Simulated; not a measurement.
# Timings for CH2Ge2: HF and r²SCAN

CH2Ge2 (SMILES [CH2]=[Ge]=[Ge]) has 5 atoms, and is taken here as neutral and with spin multiplicity 3, which need not be its ground state. A run at the r²SCAN-D4/def2-SVP level (88 basis functions) took 2.9 s, on 2 threads of an Arm Neoverse V1. Every run below took under ten seconds.

Neighbour distances: Ge–Ge 2.33 Å, Ge–C 1.85 Å, C–H 1.08 Å. Single points, run with an electronic-structure code. Settings: unrestricted. Each one ran with 2 threads of an Arm Neoverse V1.

| Method | Basis | Energy (hartree) | Wall time | Notes |
| --- | --- | --- | --- | --- |
| r²SCAN-D4 | def2-SVP (88 functions) | −4192.62943 | 2.9 s | no search from other starts |
| HF | STO-3G (43 functions) | −4141.91988 | 3.3 s |  |

No cost ratio is given, since the runs differ in settings. ⟨S²⟩ of the unrestricted determinant reaches 2.78, against 2.00 for a pure spin state.

The r²SCAN-D4/def2-SVP run was launched with `dft run input.yaml --threads 2 --pin off --max-ram 4350MiB --events-out events.jsonl --progress --plain --runs-dir runs`.

Times are wall-clock times, each measured once on a host shared with other jobs, which makes it rough. The program was a development build of December 2026, and later builds may differ in speed. Unless noted, its times include a search for a lower state from other starts. The results hold for the settings shown, and need not be converged.
